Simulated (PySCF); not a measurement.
# C7H8B at 2 levels of theory: results, times and hardware

C7H8B (SMILES C=Cc1cc[bH-]cc1) has 16 atoms, and is taken here with a charge of −1 and with spin multiplicity 1. An NMR calculation at the PBE0/pcSseg-1 level (176 basis functions) finished in 28 s in PySCF, on 1 thread of an Arm Neoverse V2. Every run below took under a minute.

Neighbour distances: C–C 1.34 to 1.44 Å, B–C 1.51 Å, C–H 1.08 to 1.10 Å, B–H 1.20 Å. NMR calculations, computed with PySCF 2.14.0 (with in-house routines). Settings: pcSseg-1 (176 functions); density fitting.
- HCTH407: 34 s on 1 thread of an Arm Neoverse V1; mean C shielding 60.8 ppm, mean H shielding 25.66 ppm, HOMO–LUMO gap 2.97 eV
- PBE0 (also field gradients, a triplet excitation and fields on a grid): 28 s on 1 thread of an Arm Neoverse V2; mean C shielding 57.9 ppm, mean H shielding 25.56 ppm, HOMO–LUMO gap 4.54 eV

No cost ratio is given, since the runs differ in hardware and settings.

Each time is the wall time of a single run on a host shared with other jobs, which makes it rough. Results belong to these settings; their convergence is not shown here.
